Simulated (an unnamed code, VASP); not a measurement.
# Timings for ReB: PBE and r²SCAN

The system is a crystal of composition ReB. A run at the r²SCAN level (2 atoms, 14×14×14 k mesh) took 42 s in VASP, with 1 MPI rank on an Intel Xeon Platinum 8488C (Sapphire Rapids).

Starting cell: 4 atoms, space group C2/c, edges of 3.284, 3.284 and 5.806 Å, angles of 97.7°, 97.7° and 72.3°, 14.71 Å³ per atom. Relaxation of cell and atoms, run with the unnamed code. Settings: plane waves to 420 eV with PAW; a 6×6×4 k mesh; no spin polarisation; PBE. Result: relaxed volume 10.78 Å³/atom, no gap.

Another cell: 2 atoms, space group Fm-3m, edges of 2.892 Å, angles of 60°, 8.55 Å³ per atom. Single point, run with VASP 6.6.1. Settings: plane waves to 660 eV with PAW (B, Re); a 14×14×14 k mesh; no spin polarisation. r²SCAN took 42 s with 1 MPI rank on an Intel Xeon Platinum 8488C (Sapphire Rapids). Result: no gap, pressure 123.2 GPa.

The time of r²SCAN includes a first step with PBE, which took 11 s.

Each step of the r²SCAN run was launched with `mpirun -np 1 vasp_std > vasp.out`.

Each time is the wall time of a single run on a host shared with other jobs, which makes it rough. Results belong to these settings; their convergence is not shown here.
